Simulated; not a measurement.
# How long does CCSD(T) take for CH4CuGaOSi?

CH4CuGaOSi has 9 atoms, and is taken here as neutral and with spin multiplicity 1. A run at the CCSD(T)/def2-SVP level (129 basis functions) took 53 s, on 2 threads of an Arm Neoverse V1. Every run below took under a minute.

Neighbour distances include: Cu–Ga 2.29 Å, Cu–Si 2.72 Å, Ga–C 2.30 Å, Cu–O 1.99 Å. Single points, run with an electronic-structure code. Each one ran with 2 threads of an Arm Neoverse V1.
- MP2 (def2-TZVPP, 272 functions; 21 frozen orbitals): 15 s; energy −3967.87085 hartree, correlation energy −1.63105 hartree
- CCSD(T) (def2-SVP, 129 functions; 21 frozen orbitals): 53 s; energy −3966.56513 hartree, correlation energy −1.05112 hartree

No cost ratio is given, since the runs differ in settings.

The CCSD(T)/def2-SVP run was launched with `dft run input.yaml --threads 2 --pin off --max-ram 4350MiB --events-out events.jsonl --progress --plain --runs-dir runs`.

Each time is the wall time of a single run on a shared host, where other jobs can slow it. The program was a development build of December 2026, and later builds may differ in speed. Unless noted, its times include a search for a lower state from other starts. Results belong to these settings; their convergence is not shown here.
